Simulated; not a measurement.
# Timings for BeCd31Te32: PBE and r²SCAN

The system is a supercell of composition BeCd31Te32. A relaxation of the atoms at the r²SCAN level (64 atoms, 2×2×2 shifted k mesh) finished in 4.8 min, on 8 threads of an Intel Xeon Platinum 8488C (Sapphire Rapids).

Starting cell: 64 atoms, edges of 12.964 Å, angles of 90°, 34.04 Å³ per atom. Relaxations of the atoms, run with an electronic-structure code. Settings: a 2×2×2 shifted k mesh; no spin polarisation.
- PBE (plane waves to 420 eV with PAW): 6.5 min on 8 threads of an Arm Neoverse V1; gap 1.77 eV
- r²SCAN (plane waves to 500 eV with PAW): 4.8 min on 8 threads of an Intel Xeon Platinum 8488C (Sapphire Rapids); gap 2.20 eV

No ratio is drawn from the two times, since the runs differ in hardware and settings.

The r²SCAN run was launched with `dft run input.yaml --threads 8 --pin off --max-ram 18432MiB --backend cpu --events-out ev --progress --plain --runs-dir out`.

Each time is the wall time of a single run on a host shared with other jobs, which makes it rough. The program was a development build of December 2026, and later builds may differ in speed. Gaps lie between the cell's highest filled and lowest empty level on the k mesh. The results hold for the settings shown, and need not be converged.
